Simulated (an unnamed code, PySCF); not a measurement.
# The cost of calculations on C4H7NOSi

C4H7NOSi (SMILES Nc1coc([SiH3])c1) has 14 atoms, and is taken here as neutral and with spin multiplicity 1. A run at the CCSD(T)/def2-SVP level (137 basis functions) needed 85 s in the unnamed code, on 2 threads of an AMD EPYC (Zen 3).

Neighbour distances include: Si–C 1.86 Å, C–O 1.36 Å, C–N 1.39 Å, C–C 1.38 to 1.43 Å. Single points, run with the unnamed code. Each one ran with 2 threads of an AMD EPYC (Zen 3).
- MP2 (def2-TZVPP, 326 functions; 11 frozen orbitals): 37 s; energy −575.07405 hartree, correlation energy −1.20144 hartree
- CCSD(T) (def2-SVP, 137 functions; 11 frozen orbitals): 85 s; energy −574.50749 hartree, correlation energy −1.06251 hartree

No ratio is drawn from the two times, since the runs differ in settings.

Another geometry was used too. Neighbour distances include: Si–C 1.87 Å, C–O 1.35 Å, C–N 1.39 Å, C–C 1.37 to 1.42 Å. NMR calculation with field gradients and fields on a grid, run with PySCF 2.14.0 (with in-house routines). Settings: pcSseg-1 (161 functions); density fitting; PBE0. Result: mean C shielding 48.7 ppm, mean H shielding 27.03 ppm, HOMO–LUMO gap 5.79 eV.

Neighbour distances include: Si–C 1.87 Å, C–O 1.35 Å, C–N 1.39 Å, C–C 1.37 to 1.42 Å. Single point, computed with the unnamed code. Settings: def2-SVP (137 functions); no search from other starts. r²SCAN-D4 took 5.7 s on 2 threads of an AMD EPYC (Zen 3). Result: energy −575.58451 hartree, HOMO–LUMO gap 4.15 eV.

The CCSD(T)/def2-SVP run was launched with `dft run input.yaml --threads 2 --pin off --max-ram 5220MiB --events-out events.jsonl --progress --plain --runs-dir runs`.

Each time is the wall time of a single run on a host shared with other jobs, which makes it rough. The times of the unnamed code are those of a development build of December 2026. Unless noted, its times include a search for a lower state from other starts. Results belong to these settings; their convergence is not shown here.
